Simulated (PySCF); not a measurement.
# Timings for MgH2F2: CAM-B3LYP and PBE0

MgH2F2 has 5 atoms, and is taken here with a charge of +2 and with spin multiplicity 1. An NMR calculation at the PBE0/pcSseg-2 level (128 basis functions) took 5.4 s in PySCF, on 1 thread of an Arm Neoverse V2.

Neighbour distances: Mg–F 1.90 Å, F–H 0.95 Å. TDDFT calculation with polarisability, run with PySCF 2.14.0 (with in-house routines). Settings: def2-SVPD (83 functions); density fitting. CAM-B3LYP (6 singlets and 2 triplets) took 3.1 s on 1 thread of an Arm Neoverse V2. Result: lowest singlet excitation 10.01 eV, HOMO–LUMO gap 13.98 eV.

The geometry is the same as above. NMR calculation with field gradients, computed with PySCF 2.14.0 (with in-house routines). Settings: pcSseg-2 (128 functions); density fitting. PBE0 took 5.4 s on 1 thread of an Arm Neoverse V2. Result: mean H shielding 21.40 ppm, HOMO–LUMO gap 11.54 eV.

Each time is the wall time of a single run on a shared host, where other jobs can slow it. Results belong to these settings; their convergence is not shown here.
